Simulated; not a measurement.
# How long does CCSD(T) take for BSiH4Br?

BSiH4Br (SMILES [SiH3]BBr) has 7 atoms, and is taken here as neutral and with spin multiplicity 1. A run at the CCSD(T)/def2-TZVPP level (177 basis functions) took 47 s, on 2 threads of an Arm Neoverse V1. Every run below took under a minute.

Neighbour distances: B–Br 1.90 Å, B–Si 2.01 Å, Si–H 1.49 Å, B–H 1.19 Å. Single points, run with an electronic-structure code. Each run used 2 threads of an Arm Neoverse V1.

| Method | Basis | Energy (hartree) | Correlation energy (hartree) | HOMO–LUMO gap (eV) | Dipole (D) | Wall time | Notes |
| --- | --- | --- | --- | --- | --- | --- | --- |
| BLYP-D4 | def2-TZVPP (177 functions) | −2890.93158 | – | 3.29 | – | 2.0 s |  |
| revPBE-D4 | def2-TZVPP (177 functions) | −2890.64441 | – | 3.28 | – | 2.0 s |  |
| B97M-V | def2-TZVPP (177 functions) | −2890.39488 | – | 3.79 | – | 11 s |  |
| r²SCAN-D4 | def2-TZVPP (177 functions) | −2890.85861 | – | 3.74 | 0.42 | 4.8 s | also forces |
| HSE06-D4 | def2-TZVPP (177 functions) | −2890.45886 | – | 4.57 | – | 3.2 s |  |
| LC-ωPBE | def2-TZVPP (177 functions) | −2890.45151 | – | 10.25 | – | 2.7 s |  |
| PBE0-D4 | def2-TZVPP (177 functions) | −2890.46367 | – | 5.35 | – | 2.9 s |  |
| PBE-QIDH | def2-TZVPP (177 functions) | −2890.06122 | – | – | – | 5.5 s | 15 frozen orbitals |
| MP2 | def2-QZVPP (336 functions) | −2889.28447 | −0.83648 | – | – | 16 s | 15 frozen orbitals |
| RPA@PBE | def2-TZVPP (177 functions) | −2889.21071 | −0.86615 | – | – | 4.0 s | 15 frozen orbitals |
| CCSD(T) | def2-TZVPP (177 functions) | −2888.95055 | −0.56190 | – | – | 47 s | 15 frozen orbitals |

With matching settings and hardware, PBE-QIDH/def2-TZVPP took about 2.8 times as long as BLYP-D4/def2-TZVPP, RPA@PBE/def2-TZVPP about 2.0 times and CCSD(T)/def2-TZVPP about 24 times. No ratio to BLYP-D4/def2-TZVPP is drawn for r²SCAN-D4/def2-TZVPP or MP2/def2-QZVPP, since the runs differ in settings.

The CCSD(T)/def2-TZVPP run was launched with `dft run in.yaml --threads 2 --pin off --events-out ev --progress --plain --max-ram 4352MiB`.

Times are wall-clock times, each measured once on a host shared with other jobs, which makes it rough. The program was a development build of December 2026, and later builds may differ in speed. Unless noted, its times include a search for a lower state from other starts. Results belong to these settings; their convergence is not shown here.
